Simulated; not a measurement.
Timings for MgSi18N24: PBEsol and HSE06

The system is a supercell of composition MgSi18N24 with a charge of −1 per cell. A run at the HSE06 level (43 atoms, 1×1×1 shifted k mesh) finished in 84 s, on 7 threads of an Arm Neoverse V2.

Cell: 43 atoms, edges of 7.625, 7.625 and 8.731 Å, angles of 90°, 90° and 120°, 10.22 Å³ per atom. Single point with forces, populations and analysis of states, run with an electronic-structure code. Settings: plane waves to 420 eV with PAW; a 1×1×1 shifted k mesh; spin-polarised; symmetry off. HSE06 took 84 s on 7 threads of an Arm Neoverse V2. Result: gap 1.55 eV, largest force 0.259 eV/Å, net moment 1.00 μB.

Starting cell: 43 atoms, edges of 7.625, 7.625 and 8.731 Å, angles of 90°, 90° and 120°, 10.22 Å³ per atom. Its atoms' positions may differ from those above. Relaxation of the atoms, computed with an electronic-structure code. Further output: populations. Settings: plane waves to 420 eV with PAW; a 1×1×1 shifted k mesh; spin-polarised; symmetry off. PBEsol took 2.0 min on 7 threads of an Arm Neoverse V2. Result: gap 0.58 eV, net moment 1.00 μB.

The HSE06 run was launched with:
    dft run in.yaml --threads 7 --pin off --max-ram 13300MiB --runs-dir r --events-out ev --progress --plain

Each time is the wall time of a single run on a host shared with other jobs, which makes it rough. The times of the program are those of a development build of December 2026. With spin, its times can include a search for a lower state. Gaps lie between the cell's highest filled and lowest empty level on the k mesh. The 1×1×1 mesh is coarse, and a denser one would cost more. The results hold for the settings shown, and need not be converged.
